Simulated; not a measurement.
# C3H11NZr at 4 levels of theory: results, times and hardware

C3H11NZr (SMILES [CH3][Zr]([CH3])([CH3])[NH2]) has 16 atoms, and is taken here as neutral and with spin multiplicity 3, which need not be its ground state. A run at the CCSD(T)/def2-SVP level (142 basis functions) finished in 4.2 min, on 2 threads of an Arm Neoverse V2.

Neighbour distances: Zr–N 2.03 Å, Zr–C 2.23 to 2.78 Å, N–H 1.02 Å, C–H 1.09 to 1.11 Å. Single points, computed with an electronic-structure code. Settings: unrestricted; core potential. Hardware for each run: 2 threads of an Arm Neoverse V2.
- MP2 (def2-TZVPP, 334 functions; 4 frozen orbitals): 36 s; energy −222.08662 hartree, correlation energy −1.08346 hartree
- CCSD(T) (def2-SVP, 142 functions; 4 frozen orbitals): 4.2 min; energy −221.71933 hartree, correlation energy −0.93271 hartree

No ratio is drawn from the two times, since the runs differ in settings.

Another geometry was used too. Neighbour distances: Zr–N 2.02 Å, Zr–C 2.22 to 2.23 Å, N–H 1.02 Å, C–H 1.10 to 1.11 Å. Single point, computed with an electronic-structure code. Settings: def2-SVPD (202 functions); unrestricted; core potential. PBE0 took 57 s on 2 threads of an Arm Neoverse V2. Result: energy −222.25927 hartree.

Another geometry was used too. Neighbour distances: Zr–N 2.11 Å, Zr–C 2.30 to 2.32 Å, N–H 1.02 Å, C–H 1.10 Å. Single point, computed with an electronic-structure code. Settings: def2-SVP (142 functions); unrestricted; no search from other starts; core potential. r²SCAN-D4 took 9.9 s on 2 threads of an Arm Neoverse V2. Result: energy −222.40733 hartree.

The CCSD(T)/def2-SVP run was launched with `dft run input.yaml --threads 2 --pin off --max-ram 6090MiB --events-out events.jsonl --progress --plain --runs-dir runs`.

Each time is the wall time of a single run on a shared host, where other jobs can slow it. The times of the program are those of a development build of December 2026. Unless noted, its times include a search for a lower state from other starts. The results hold for the settings shown, and need not be converged.
